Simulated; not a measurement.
The cost of calculations on C9H21AlO

C9H21AlO has 32 atoms, and is taken here as neutral and with spin multiplicity 1. A run at the MP2/def2-SVP level (263 basis functions) finished in 10 s, on 4 threads of an Arm Neoverse V2, building on an earlier run. Every run below took under a minute.

Neighbour distances include: Al–O 1.99 Å, Al–C 2.00 to 2.01 Å, C–O 1.24 Å, C–C 1.50 to 1.54 Å. Single points, computed with an electronic-structure code. Settings: no search from other starts. Each run used 4 threads of an Arm Neoverse V2.

Method      Basis                      Energy (hartree)  Correlation energy (hartree)  HOMO–LUMO gap (eV)  Dipole (D)  Wall time  Notes
BLYP-D4     def2-TZVP (473 functions)  −673.27734        –                             1.78                –           13 s       started from an earlier run
PBE-D4      def2-TZVP (473 functions)  −672.74650        –                             1.80                6.21        14 s       started from an earlier run; also forces
r²SCAN-D4   def2-TZVP (473 functions)  −673.16713        –                             2.16                –           21 s       started from an earlier run
HF          STO-3G (80 functions)      −661.82061        –                             12.50               –           0.70 s
PBE0-D4     def2-TZVP (473 functions)  −672.82971        –                             3.97                –           26 s       started from an earlier run
r²SCANh-D4  def2-TZVP (473 functions)  −673.14774        –                             2.97                –           34 s       started from an earlier run
MP2         def2-SVP (263 functions)   −671.00184        −1.54778                      –                   –           10 s       15 frozen orbitals; started from an earlier run

No ratio to PBE-D4/def2-TZVP is drawn for the higher levels, since the runs differ in settings.

The MP2/def2-SVP run was launched with:
    dft run in.yaml --threads 4 --pin off --events-out ev --progress --plain --max-ram 6963MiB

Times are wall-clock times, each measured once on a host shared with other jobs, which makes it rough. The program was a development build of December 2026, and later builds may differ in speed. The results hold for the settings shown, and need not be converged.
